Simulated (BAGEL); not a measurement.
# What HF and B3LYP cost for GeH2SCl

GeH2SCl has 5 atoms, and is taken here with a charge of −1 and with spin multiplicity 1. A run at the B3LYP/aug-cc-pVDZ level (108 basis functions) needed 9.9 s in BAGEL, on 1 thread of an Intel Xeon 6975P-C (Granite Rapids). Every run below took under a minute.

Neighbour distances: Ge–Cl 2.17 Å, Ge–S 2.22 Å, Ge–H 1.55 Å, S–H 1.34 Å. Single points, computed with BAGEL 1.2.2. Settings: aug-cc-pVDZ (108 functions); density fitting with qzvpp-jkfit. Each run used 1 thread of an Intel Xeon 6975P-C (Granite Rapids).
- HF: 2.8 s; energy −2933.61841 hartree, HOMO–LUMO gap 6.13 eV
- B3LYP: 9.9 s; energy −2936.75858 hartree, HOMO–LUMO gap 2.94 eV
- PBE0: 10 s; energy −2936.12626 hartree, HOMO–LUMO gap 3.20 eV

No ratio to HF is drawn for B3LYP or PBE0, because of a very short run. The highest filled level lies above zero in at least one run, where the extra charge is then held only by the finite basis.

The B3LYP run was launched with `BAGEL_NUM_THREADS=1 BAGEL input.json > input.out`.

Times are wall-clock times, each measured once on a host shared with other jobs, which makes it rough. The results hold for the settings shown, and need not be converged.
